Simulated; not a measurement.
# Timings for C5H8FNO: r²SCAN, CCSD(T) and more

C5H8FNO (SMILES CCC(F)=CC(N)=O) has 16 atoms, and is taken here as neutral and with spin multiplicity 1. A run at the CCSD(T)/def2-SVP level (152 basis functions) finished in 65 s, on 4 threads of an Arm Neoverse V1. Every run below took under five minutes.

Neighbour distances include: C–F 1.35 Å, C–O 1.22 Å, C–N 1.37 Å, C–C 1.34 to 1.54 Å. Single points, computed with an electronic-structure code. Hardware for each run: 4 threads of an Arm Neoverse V1.

| Method | Basis | Energy (hartree) | Correlation energy (hartree) | Wall time | Notes |
| --- | --- | --- | --- | --- | --- |
| MP2 | def2-TZVPP (360 functions) | −424.42784 | −1.50308 | 12 s | 8 frozen orbitals |
| CCSD(T) | def2-SVP (152 functions) | −423.73141 | −1.30038 | 65 s | 8 frozen orbitals |

No ratio is drawn from the two times, since the runs differ in settings.

Another geometry was used too. Neighbour distances include: C–F 1.35 Å, C–O 1.22 Å, C–N 1.36 Å, C–C 1.33 to 1.53 Å. Single point, run with an electronic-structure code. Settings: def2-SVP (152 functions); no search from other starts. r²SCAN-D4 took 2.1 s on 4 threads of an Arm Neoverse V1. Result: energy −424.63062 hartree.

The CCSD(T)/def2-SVP run was launched with `dft run input.yaml --threads 4 --pin off --max-ram 7830MiB --events-out events.jsonl --progress --plain --runs-dir runs`.

Times are wall-clock times, each measured once on a host shared with other jobs, which makes it rough. The program was a development build of December 2026, and later builds may differ in speed. Unless noted, its times include a search for a lower state from other starts. The results hold for the settings shown, and need not be converged.
